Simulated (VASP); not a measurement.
# What RPBE and r²SCAN cost for Sc3Ge

The system is a crystal of composition Sc3Ge. A run at the r²SCAN level (8 atoms, 7×7×7 k mesh) needed 6.7 min in VASP, with 1 MPI rank on an AMD EPYC (Zen 5). Every run below took under ten minutes.

Cell: 8 atoms, space group Pm-3n, edges of 5.278 Å, angles of 90°, 18.38 Å³ per atom. Single points, run with VASP 6.6.1. Settings: no spin polarisation.
- RPBE (plane waves to 500 eV with PAW (Ge_d, Sc_sv); 4×4×4 mesh): 59 s with 1 MPI rank on an Intel Xeon; no gap, pressure 13.6 GPa
- r²SCAN (plane waves to 550 eV with PAW (Ge_d, Sc_sv); 7×7×7 mesh): 6.7 min with 1 MPI rank on an AMD EPYC (Zen 5); no gap, pressure 11.1 GPa

No ratio is drawn from the two times, since the runs differ in hardware and settings. The time of r²SCAN includes a first step with PBE, which took 1.9 min.

Each step of the r²SCAN run was launched with `mpirun -np 1 vasp_std > vasp.out`.

Each time is the wall time of a single run on a host shared with other jobs, which makes it rough. The results hold for the settings shown, and need not be converged.
